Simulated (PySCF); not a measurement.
TaHSBr4 at 9 levels of theory: results, times and hardware

TaHSBr4 has 7 atoms, and is taken here as neutral and with spin multiplicity 1. A run at the CCSD(T)/def2-SVP level (183 basis functions) finished in 1.9 min in PySCF, on 4 threads of an Intel Xeon 6975P-C (Granite Rapids). Every run below took under five minutes.

Neighbour distances: Ta–Br 2.43 to 2.48 Å, Ta–S 2.37 Å, S–H 1.34 Å. Single points, computed with PySCF 2.14.0. Settings: def2-TZVPP (304 functions); density fitting; core potential. Each one ran with 2 threads of an Intel Xeon 6975P-C (Granite Rapids).

Method     Energy (hartree)  HOMO–LUMO gap (eV)  Dipole (D)  Wall time  Notes
PBE-D4     −10751.07901      2.57                0.53        43 s
SVWN5      −10737.12364      2.51                0.56        33 s
r²SCAN-D4  −10752.70241      2.92                0.58        57 s
B3LYP-D4   −10752.90460      3.99                0.57        29 s
PBE0-D4    −10751.41428      4.38                0.59        28 s
ωB97M-V    −10752.05514      8.37                0.60        1.9 min
PBE-QIDH   −10749.82509      –                   –           35 s       61 frozen orbitals

At the same numerical settings on the same kind of machine, r²SCAN-D4 took about 1.3 times as long as PBE-D4, ωB97M-V about 2.6 times and PBE-QIDH about 0.80 times. A ratio under one can come from fewer iterations or a quieter host.

Neighbour distances: Ta–Br 2.43 to 2.48 Å, Ta–S 2.37 Å, S–H 1.34 Å. Single points, run with PySCF 2.14.0. Settings: density fitting; core potential. Hardware for each run: 4 threads of an Intel Xeon 6975P-C (Granite Rapids).

Method   Basis                       Energy (hartree)  Correlation energy (hartree)  Wall time  Notes
MP2      def2-TZVPP (304 functions)  −10745.67816      −1.22176                      11 s       62 frozen orbitals
CCSD(T)  def2-SVP (183 functions)    −10743.99511      −0.97168                      1.9 min    62 frozen orbitals

No ratio is drawn from the two times, since the runs differ in settings.

The CCSD(T)/def2-SVP run was launched with:
    python input.py

Each time is the wall time of a single run on a shared host, where other jobs can slow it. The results hold for the settings shown, and need not be converged.
